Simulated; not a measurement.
What BLYP and CCSD(T) cost for C2H9AlOSi

C2H9AlOSi (SMILES C[C](O)([AlH2])[SiH3]) has 14 atoms, and is taken here as neutral and with spin multiplicity 1. A run at the CCSD(T)/def2-TZVPP level (303 basis functions) needed 11 min, on 4 threads of an Arm Neoverse V2.

Neighbour distances include: Si–C 1.89 Å, Al–C 1.98 Å, C–O 1.44 Å, C–C 1.53 Å. Single points, run with an electronic-structure code. Hardware for each run: 4 threads of an Arm Neoverse V2.

Method      Basis                       Energy (hartree)  Correlation energy (hartree)  HOMO–LUMO gap (eV)  Dipole (D)  Wall time  Notes
BLYP-D4     def2-TZVPP (303 functions)  −688.76687        –                             3.47                –           2.4 s
revPBE-D4   def2-TZVPP (303 functions)  −688.67724        –                             3.54                –           2.4 s
B97M-V      def2-TZVPP (303 functions)  −688.66191        –                             3.90                –           11 s
r²SCAN-D4   def2-TZVPP (303 functions)  −688.66813        –                             3.98                1.57        5.5 s      also forces
HSE06-D4    def2-TZVPP (303 functions)  −688.37631        –                             4.71                –           3.9 s
PBE0-D4     def2-TZVPP (303 functions)  −688.39853        –                             5.48                –           3.6 s
r²SCANh-D4  def2-TZVPP (303 functions)  −688.65740        –                             4.71                –           6.0 s
B2PLYP      def2-TZVPP (303 functions)  −688.44125        –                             –                   –           6.5 s      13 frozen orbitals
MP2         def2-QZVPP (581 functions)  −687.61034        −0.86096                      –                   –           28 s       13 frozen orbitals
RPA@PBE     def2-TZVPP (303 functions)  −688.05552        −1.39540                      –                   –           6.5 s      13 frozen orbitals
CCSD(T)     def2-TZVPP (303 functions)  −687.62004        −0.89422                      –                   –           11 min     13 frozen orbitals

On like hardware and at like settings, B2PLYP/def2-TZVPP took about 2.8 times as long as BLYP-D4/def2-TZVPP, RPA@PBE/def2-TZVPP about 2.8 times and CCSD(T)/def2-TZVPP about 290 times. No ratio to BLYP-D4/def2-TZVPP is drawn for r²SCAN-D4/def2-TZVPP or MP2/def2-QZVPP, since the runs differ in settings.

The CCSD(T)/def2-TZVPP run was launched with:
    dft run in.yaml --threads 4 --pin off --events-out ev --progress --plain --max-ram 10444MiB

Times are wall-clock times, each measured once on a shared host, where other jobs can slow it. The times of the program are those of a development build of December 2026. Unless noted, its times include a search for a lower state from other starts. Results belong to these settings; their convergence is not shown here.
